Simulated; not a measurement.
# Mg2Zn2 at 3 levels of theory: results, times and hardware

Mg2Zn2 has 4 atoms, and is taken here with a charge of −1 and with spin multiplicity 2. A run at the PBE0/def2-TZVPD level (172 basis functions) finished in 19 s, on 2 threads of an Arm Neoverse V1, building on an earlier run.

Neighbour distances: Zn–Zn 2.59 Å, Mg–Zn 2.80 Å, Mg–Mg 3.08 Å. Single points, computed with an electronic-structure code. Settings: def2-TZVPD (172 functions); unrestricted; no search from other starts; started from an earlier run. Each run used 2 threads of an Arm Neoverse V1.
- PBE: 9.6 s; energy −3958.22817 hartree
- r²SCAN: 29 s; energy −3958.91172 hartree
- PBE0: 19 s; energy −3958.28697 hartree

No ratio to PBE is drawn for r²SCAN or PBE0, because of a start from an earlier run. The highest filled level lies above zero in at least one run, where the extra charge is then held only by the finite basis.

The PBE0 run was launched with `dft run in.yaml --threads 2 --pin off --events-out ev --progress --plain --max-ram 4352MiB`.

Times are wall-clock times, each measured once on a shared host, where other jobs can slow it. The times of the program are those of a development build of December 2026. The results hold for the settings shown, and need not be converged.
